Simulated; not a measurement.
# The cost of calculations on CH6ClNSi

CH6ClNSi (SMILES NC[SiH2]Cl) has 10 atoms, and is taken here as neutral and with spin multiplicity 3, which need not be its ground state. A run at the CAM-B3LYP/def2-mTZVPP level (127 basis functions) finished in 5.0 s, on 2 threads of an Intel Xeon Platinum 8581C (Emerald Rapids). Every run below took under ten seconds.

Neighbour distances include: Si–Cl 2.07 Å, Si–C 1.87 Å, C–N 1.45 Å, Si–H 1.48 Å. Single points with forces, run with an electronic-structure code. Each one ran with 2 threads of an Intel Xeon Platinum 8581C (Emerald Rapids).
- BLYP (cc-pVDZ, 94 functions; restricted open-shell): 7.0 s; energy −845.91518 hartree, dipole 2.50 D
- RPBE-D4 (6-31G, 56 functions; restricted open-shell): 4.3 s; energy −845.81395 hartree, dipole 5.03 D
- CAM-B3LYP (def2-mTZVPP, 127 functions; unrestricted; density fitting): 5.0 s; energy −845.97572 hartree, dipole 4.08 D

No ratio to BLYP/cc-pVDZ is drawn for CAM-B3LYP/def2-mTZVPP, since the runs differ in settings.

The CAM-B3LYP/def2-mTZVPP run was launched with `dft run in.yaml --threads 2 --pin off --events-out ev --progress --plain --max-ram 4352MiB`.

Each time is the wall time of a single run on a shared host, where other jobs can slow it. The times of the program are those of a development build of December 2026. Unless noted, its times include a search for a lower state from other starts. The results hold for the settings shown, and need not be converged.
